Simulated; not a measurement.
# What PBE and CCSD(T) cost for AlSiH4S

AlSiH4S has 7 atoms, and is taken here with a charge of −1 and with spin multiplicity 1. A run at the CCSD(T)/def2-TZVPPD level (215 basis functions) finished in 21 s, on 2 threads of an Intel Xeon 6975P-C (Granite Rapids). Every run below took under a minute.

Neighbour distances: Al–S 2.08 Å, Al–Si 2.50 Å, Si–H 1.50 to 1.51 Å, Al–H 1.62 Å. Single points, run with an electronic-structure code. Settings: def2-TZVPPD (215 functions). Each run used 2 threads of an Intel Xeon 6975P-C (Granite Rapids).

| Method | Energy (hartree) | Correlation energy (hartree) | HOMO–LUMO gap (eV) | Wall time | Notes |
| --- | --- | --- | --- | --- | --- |
| PBE-D4 | −932.18551 | – | – | 1.4 s |  |
| r²SCAN-D4 | −932.56390 | – | – | 2.6 s |  |
| B3LYP-D4 | −932.72339 | – | – | 2.2 s |  |
| PBE0-D4 | −932.27040 | – | 4.17 | 2.2 s |  |
| ωB97M-V | −932.57095 | – | – | 5.5 s |  |
| CCSD(T) | −931.28464 | −0.46527 | – | 21 s | 15 frozen orbitals |

On like hardware and at like settings, r²SCAN-D4 took about 2.0 times as long as PBE-D4, ωB97M-V about 4.1 times and CCSD(T) about 15 times.

The CCSD(T) run was launched with `dft run in.yaml --threads 2 --pin off --events-out ev --progress --plain --max-ram 4352MiB`.

Each time is the wall time of a single run on a shared host, where other jobs can slow it. The times of the program are those of a development build of December 2026. Unless noted, its times include a search for a lower state from other starts. The results hold for the settings shown, and need not be converged.
